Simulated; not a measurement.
# What HF and r²SCAN cost for C5H5F3O2

C5H5F3O2 (SMILES O=CC1(C(F)(F)F)COC1) has 15 atoms, and is taken here as neutral and with spin multiplicity 1. A run at the r²SCAN-D4/def2-SVP level (165 basis functions) took 3.6 s, on 2 threads of an Intel Xeon at 2.7 GHz. Every run below took under ten seconds.

Neighbour distances: C–F 1.34 Å, C–O 1.19 to 1.43 Å, C–C 1.52 to 1.55 Å, C–H 1.09 to 1.11 Å. Single points, run with an electronic-structure code. Hardware for each run: 2 threads of an Intel Xeon at 2.7 GHz.

| Method | Basis | Energy (hartree) | HOMO–LUMO gap (eV) | Wall time | Notes |
| --- | --- | --- | --- | --- | --- |
| r²SCAN-D4 | def2-SVP (165 functions) | −642.67807 | 4.16 | 3.6 s | no search from other starts |
| HF | STO-3G (55 functions) | −631.70665 | – | 0.69 s |  |

No ratio is drawn from the two times, since the runs differ in settings.

The r²SCAN-D4/def2-SVP run was launched with `dft run input.yaml --threads 2 --pin off --max-ram 5220MiB --events-out events.jsonl --progress --plain --runs-dir runs`.

Each time is the wall time of a single run on a shared host, where other jobs can slow it. The times of the program are those of a development build of December 2026. Unless noted, its times include a search for a lower state from other starts. Results belong to these settings; their convergence is not shown here.
